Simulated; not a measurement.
# C2H10BNSi: results and run times by method

C2H10BNSi (SMILES BNCC[SiH3]) has 15 atoms, and is taken here as neutral and with spin multiplicity 1. A run at the r²SCAN-D4/def2-SVP level (124 basis functions) finished in 2.9 s, on 2 threads of an Intel Xeon at 2.7 GHz.

Neighbour distances include: Si–C 1.91 Å, C–N 1.44 Å, C–C 1.53 Å, B–N 1.38 Å. Single points, run with an electronic-structure code. Each run used 2 threads of an Intel Xeon at 2.7 GHz.
- r²SCAN-D4 (def2-SVP, 124 functions; no search from other starts): 2.9 s; energy −451.00198 hartree
- HF (STO-3G, 39 functions): 0.31 s; energy −444.40371 hartree

No ratio is drawn from the two times, since the runs differ in settings.

The r²SCAN-D4/def2-SVP run was launched with `dft run input.yaml --threads 2 --pin off --max-ram 4350MiB --events-out events.jsonl --progress --plain --runs-dir runs`.

Times are wall-clock times, each measured once on a shared host, where other jobs can slow it. The times of the program are those of a development build of December 2026. Unless noted, its times include a search for a lower state from other starts. Results belong to these settings; their convergence is not shown here.
